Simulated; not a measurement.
# C3H9GaO3: results and run times by method

C3H9GaO3 has 16 atoms, and is taken here with a charge of +1 and with spin multiplicity 2. A run at the CCSD(T)/def2-TZVPP level (360 basis functions) took 3.6 min, on one NVIDIA H100 GPU and 2 threads of an AMD EPYC 7R13 (Zen 3). Every run below took under five minutes.

Neighbour distances: Ga–O 1.77 Å, C–O 1.41 Å, C–H 1.10 Å. Single points, computed with an electronic-structure code. Settings: unrestricted. Each one ran with one NVIDIA H100 GPU and 2 threads of an AMD EPYC 7R13 (Zen 3).

| Method | Basis | Energy (hartree) | Correlation energy (hartree) | Wall time | Notes |
| --- | --- | --- | --- | --- | --- |
| PBE-D4 | def2-TZVPP (360 functions) | −2269.43186 | – | 13 s |  |
| r²SCAN-D4 | def2-TZVPP (360 functions) | −2269.92079 | – | 40 s |  |
| B3LYP-D4 | def2-TZVPP (360 functions) | −2270.17440 | – | 21 s |  |
| PBE0-D4 | def2-TZVPP (360 functions) | −2269.46086 | – | 16 s |  |
| ωB97M-V | def2-TZVPP (360 functions) | −2269.83592 | – | 59 s |  |
| B2PLYP | def2-TZVPP (360 functions) | −2269.46131 | – | 35 s | 15 frozen orbitals |
| MP2 | def2-QZVPP (701 functions) | −2268.33037 | −1.73119 | 33 s | 15 frozen orbitals |
| CCSD(T) | def2-TZVPP (360 functions) | −2268.04763 | −1.50620 | 3.6 min | 15 frozen orbitals |

No ratio to PBE-D4/def2-TZVPP is drawn for the higher levels, because of different settings or searches for a lower state.

The CCSD(T)/def2-TZVPP run was launched with `dft run in.yaml --threads 2 --pin off --events-out ev --progress --plain --max-ram 32768MiB --backend cuda --devices 0, --max-vram 18GiB`.

Each time is the wall time of a single run on a host shared with other jobs, which makes it rough. Other jobs may have used the GPU too. The times of the program are those of a development build of December 2026. Unless noted, its times include a search for a lower state from other starts. Results belong to these settings; their convergence is not shown here.
